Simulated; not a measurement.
# SrSi7O15 at 3 levels of theory: results, times and hardware

The system is a supercell of composition SrSi7O15 with a charge of −1 per cell. A run at the HSE06 level (23 atoms, 1×1×1 shifted k mesh) finished in 38 s, on 8 threads of an AMD EPYC 7R43 (Zen 3), building on an earlier run. Every run below took under a minute.

Cell: 23 atoms, edges of 8.726, 8.726 and 7.186 Å, angles of 65.7°, 65.7° and 48.6°, 15.93 Å³ per atom. Single points with forces, computed with an electronic-structure code. Settings: a 1×1×1 shifted k mesh; spin-polarised; total moment held. Each run used 8 threads of an AMD EPYC 7R43 (Zen 3).

| Method | Basis | Gap (eV) | Largest force (eV/Å) | Net moment (μB) | Wall time | Notes |
| --- | --- | --- | --- | --- | --- | --- |
| PBE | PAW (an earlier set), 550 eV | 1.74 | 0.033 | 1.00 | 5.8 s |  |
| r²SCAN | PAW (an earlier set), 500 eV | 2.57 | 0.610 | 1.00 | 9.3 s |  |
| HSE06 | PAW (an earlier set), 420 eV | 3.16 | 0.727 | 1.00 | 38 s | started from an earlier run; also populations, field gradients and analysis of states |

No ratio to PBE is drawn for r²SCAN or HSE06, since the runs differ in settings.

The HSE06 run was launched with `dft run input.yaml --threads 8 --pin off --max-ram 19783MiB --backend cpu --events-out ev --progress --plain --runs-dir out`.

Times are wall-clock times, each measured once on a host shared with other jobs, which makes it rough. The program was a development build of December 2026, and later builds may differ in speed. With spin, its times can include a search for a lower state. Gaps lie between the cell's highest filled and lowest empty level on the k mesh. The 1×1×1 mesh is coarse, and a denser one would cost more. The results hold for the settings shown, and need not be converged.
